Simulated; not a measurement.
# BSi127 at 2 levels of theory: results, times and hardware

The system is a supercell of composition BSi127 with a charge of +1 per cell. A run at the HSE06 level (128 atoms, 1×1×1 shifted k mesh) finished in 66 s, on one NVIDIA GB300 GPU and 32 threads of an Arm Neoverse V2. Every run below took under five minutes.

Cell: 128 atoms, edges of 15.366 Å, angles of 60°, 20.04 Å³ per atom. Single points with forces, populations and analysis of states, run with an electronic-structure code. Settings: a 1×1×1 shifted k mesh; no spin polarisation; symmetry off. Each one ran with one NVIDIA GB300 GPU and 32 threads of an Arm Neoverse V2.

| Method | Basis | Gap (eV) | Largest force (eV/Å) | Wall time |
| --- | --- | --- | --- | --- |
| r²SCAN | PAW, 500 eV | 0.02 | 0.142 | 10 s |
| HSE06 | PAW, 420 eV | – | 0.186 | 66 s |

No cost ratio is given, since the runs differ in settings. At one k point in this cell, the results of HSE06 may be off.

The HSE06 run was launched with `dft run in.yaml --threads 32 --pin off --max-ram 171000MiB --runs-dir r --events-out ev --progress --plain --backend cuda --devices 0,`.

Each time is the wall time of a single run on a shared host, where other jobs can slow it. Other jobs may have used the GPU too. The program was a development build of December 2026, and later builds may differ in speed. Gaps lie between the cell's highest filled and lowest empty level on the k mesh. The results hold for the settings shown, and need not be converged.
